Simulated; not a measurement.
# Timings for CrSi2: PBE and r²SCAN

The system is a crystal of composition CrSi2. A relaxation of cell and atoms at the r²SCAN level (3 atoms, 20×20×20 k mesh) finished in 3.3 min, on 1 thread of an Arm Neoverse V2. Every run below took under five minutes.

Starting cell: 3 atoms, space group I4/mmm, edges of 4.350 Å, angles of 138.5°, 138.5° and 60.1°, 11.91 Å³ per atom. Relaxations of cell and atoms, run with an electronic-structure code. Settings: a 20×20×20 k mesh; no spin polarisation.

| Method | Basis | Relaxed volume (Å³/atom) | Gap (eV) | Wall time | Hardware |
| --- | --- | --- | --- | --- | --- |
| PBE | PAW, 420 eV | 11.92 | none | 48 s | 1 thread, Intel Xeon Platinum 8559C (Emerald Rapids) |
| r²SCAN | PAW, 500 eV | 11.61 | none | 3.3 min | 1 thread, Arm Neoverse V2 |

No cost ratio is given, since the runs differ in hardware and settings.

The r²SCAN run was launched with `dft run input.yaml --threads 1 --pin off --max-ram 2560MiB --backend cpu --events-out ev --progress --plain --runs-dir out`.

Each time is the wall time of a single run on a shared host, where other jobs can slow it. The times of the program are those of a development build of December 2026. Results belong to these settings; their convergence is not shown here.
